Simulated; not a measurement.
# VCd: results and run times by method

The system is a crystal of composition VCd. A run at the HSE06 level (2 atoms, 6×6×4 k mesh) needed 1.8 min, on 1 thread of an Arm Neoverse V1. Every run below took under five minutes.

Cell: 2 atoms, space group P4/mmm, edges of 2.752, 2.752 and 4.440 Å, angles of 90°, 16.81 Å³ per atom. Single points with forces and stress, run with an electronic-structure code. Hardware for each run: 1 thread of an Arm Neoverse V1.

| Method | Basis | k mesh | Gap (eV) | Pressure (GPa) | Net moment (μB) | Wall time | Notes |
| --- | --- | --- | --- | --- | --- | --- | --- |
| PBE | PAW, 420 eV | 14×14×10 | none | 0.0 | 0.00 | 41 s | spin-polarised; also populations |
| r²SCAN | PAW, 500 eV | 14×14×10 | none | −2.9 | – | 22 s | no spin polarisation |
| HSE06 | PAW, 420 eV | 6×6×4 | none | 2.6 | 1.18 | 1.8 min | spin-polarised; also populations |

No ratio to PBE is drawn for r²SCAN or HSE06, since the runs differ in settings.

The HSE06 run was launched with `dft run input.yaml --threads 1 --pin off --max-ram 2560MiB --backend cpu --events-out ev --progress --plain --runs-dir out`.

Times are wall-clock times, each measured once on a shared host, where other jobs can slow it. The program was a development build of December 2026, and later builds may differ in speed. Some runs may not have reached the lowest state. Results belong to these settings; their convergence is not shown here.
